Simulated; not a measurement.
# Al12: results and run times by method

Al12 has 12 atoms, and is taken here as neutral and with spin multiplicity 1. A run at the CCSD(T)/def2-SVP level (216 basis functions) needed 3.0 min, on 4 threads of an Intel Xeon at 2.5 GHz, building on an earlier run. Every run below took under five minutes.

Neighbour distances: Al–Al 2.49 to 2.91 Å. Single points, run with an electronic-structure code. Settings: no search from other starts. Hardware for each run: 4 threads of an Intel Xeon at 2.5 GHz.

| Method | Basis | Energy (hartree) | Correlation energy (hartree) | HOMO–LUMO gap (eV) | Wall time | Notes |
| --- | --- | --- | --- | --- | --- | --- |
| PBE-D4 | def2-SVP (216 functions) | −2906.82397 | – | 0.49 | 10 s | started from an earlier run |
| r²SCAN-D4 | def2-TZVP (444 functions) | −2909.08768 | – | 0.52 | 66 s | started from an earlier run |
| HF | 6-31G (156 functions) | −2902.59241 | – | 4.04 | 12 s |  |
| B3LYP-D4 | 6-31G (156 functions) | −2909.19217 | – | 1.20 | 14 s |  |
| PBE0-D4 | def2-SVP (216 functions) | −2907.05660 | – | 1.34 | 17 s | started from an earlier run |
| RPA@PBE | def2-SVP (216 functions) | −2903.28430 | −1.40491 | – | 17 s | 60 frozen orbitals; started from an earlier run |
| CCSD(T) | def2-SVP (216 functions) | −2902.94290 | −0.97410 | – | 3.0 min | 60 frozen orbitals; started from an earlier run |

At the same numerical settings on the same kind of machine, B3LYP-D4/6-31G took about 1.2 times as long as HF/6-31G. No ratio to HF/6-31G is drawn for PBE0-D4/def2-SVP, RPA@PBE/def2-SVP or CCSD(T)/def2-SVP, since the runs differ in settings. The T1 diagnostic reaches 0.060, so coupled cluster is less dependable here than usual.

The CCSD(T)/def2-SVP run was launched with `dft run in.yaml --threads 4 --pin off --events-out ev --progress --plain --max-ram 6963MiB`.

Each time is the wall time of a single run on a shared host, where other jobs can slow it. The times of the program are those of a development build of December 2026. Results belong to these settings; their convergence is not shown here.
